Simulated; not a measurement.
The cost of calculations on Na2O

Na2O has 3 atoms, and is taken here as neutral and with spin multiplicity 1. A run at the CCSD(T)/def2-TZVPP level (95 basis functions) finished in 1.8 s, on 4 threads of an Arm Neoverse V2, building on an earlier run. Every run below took under ten seconds.

Neighbour distances: Na–Na 3.88 Å, Na–O 2.00 Å. Single points, computed with an electronic-structure code. Settings: no search from other starts. Each run used 4 threads of an Arm Neoverse V2.

Method     Basis                      Energy (hartree)  Correlation energy (hartree)  HOMO–LUMO gap (eV)  Wall time  Notes
PBE-D4     def2-TZVP (95 functions)   −399.52339        –                             0.96                0.55 s     started from an earlier run
revPBE-D4  def2-TZVP (95 functions)   −399.72679        –                             0.92                0.55 s     started from an earlier run
r²SCAN-D4  def2-TZVP (95 functions)   −399.72702        –                             1.33                1.2 s      started from an earlier run
HF         STO-3G (23 functions)      −393.30411        –                             10.78               0.05 s
HSE06-D4   def2-TZVP (95 functions)   −399.52005        –                             1.75                0.60 s     started from an earlier run
ωB97M-V    def2-TZVP (95 functions)   −399.77091        –                             5.46                2.5 s      started from an earlier run
ωB97X-V    def2-TZVP (95 functions)   −399.71904        –                             5.79                2.0 s      started from an earlier run
B2PLYP     6-31++G** (62 functions)   −399.48507        –                             –                   1.4 s      3 frozen orbitals; unrestricted
MP2        def2-TZVP (95 functions)   −399.17740        −0.62964                      –                   0.35 s     3 frozen orbitals; started from an earlier run
RPA@PBE    def2-TZVP (95 functions)   −399.43771        −0.92359                      –                   1.0 s      3 frozen orbitals; started from an earlier run
CCSD(T)    def2-TZVPP (95 functions)  −399.19065        −0.64290                      –                   1.8 s      3 frozen orbitals; started from an earlier run

No ratio to PBE-D4/def2-TZVP is drawn for the higher levels, because of different settings or a start from an earlier run.

The CCSD(T)/def2-TZVPP run was launched with:
    dft run in.yaml --threads 4 --pin off --events-out ev --progress --plain --max-ram 3916MiB

Times are wall-clock times, each measured once on a host shared with other jobs, which makes it rough. The times of the program are those of a development build of December 2026. Results belong to these settings; their convergence is not shown here.
